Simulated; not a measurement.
# How long does HSE06 take for Hf6NbO16?

The system is a supercell of composition Hf6NbO16. A run at the HSE06 level (23 atoms, 1×1×1 shifted k mesh) took 37 s, on one NVIDIA H100 GPU and 2 threads of an AMD EPYC 7R13 (Zen 3), building on an earlier run. Every run below took under a minute.

Cell: 23 atoms, edges of 7.471, 6.784 and 7.336 Å, angles of 63.8°, 65.7° and 61.7°, 12.35 Å³ per atom. Single points with forces, computed with an electronic-structure code. Settings: a 1×1×1 shifted k mesh; spin-polarised; total moment held. Each run used one NVIDIA H100 GPU and 2 threads of an AMD EPYC 7R13 (Zen 3).

| Method | Basis | Gap (eV) | Largest force (eV/Å) | Net moment (μB) | Wall time | Notes |
| --- | --- | --- | --- | --- | --- | --- |
| PBE | PAW (an earlier set), 550 eV | 0.37 | 0.018 | 1.00 | 5.2 s |  |
| r²SCAN | PAW (an earlier set), 500 eV | 0.55 | 0.547 | 1.00 | 4.1 s |  |
| HSE06 | PAW (an earlier set), 420 eV | 1.45 | 1.069 | 1.00 | 37 s | started from an earlier run; also populations, field gradients and analysis of states |

No ratio to PBE is drawn for r²SCAN or HSE06, since the runs differ in settings. At one k point in this cell, the results of HSE06 may be off.

Each time is the wall time of a single run on a host shared with other jobs, which makes it rough. Other jobs may have used the GPU too. The program was a development build of December 2026, and later builds may differ in speed. With spin, its times can include a search for a lower state. Gaps lie between the cell's highest filled and lowest empty level on the k mesh. The 1×1×1 mesh is coarse, and a denser one would cost more. The results hold for the settings shown, and need not be converged.
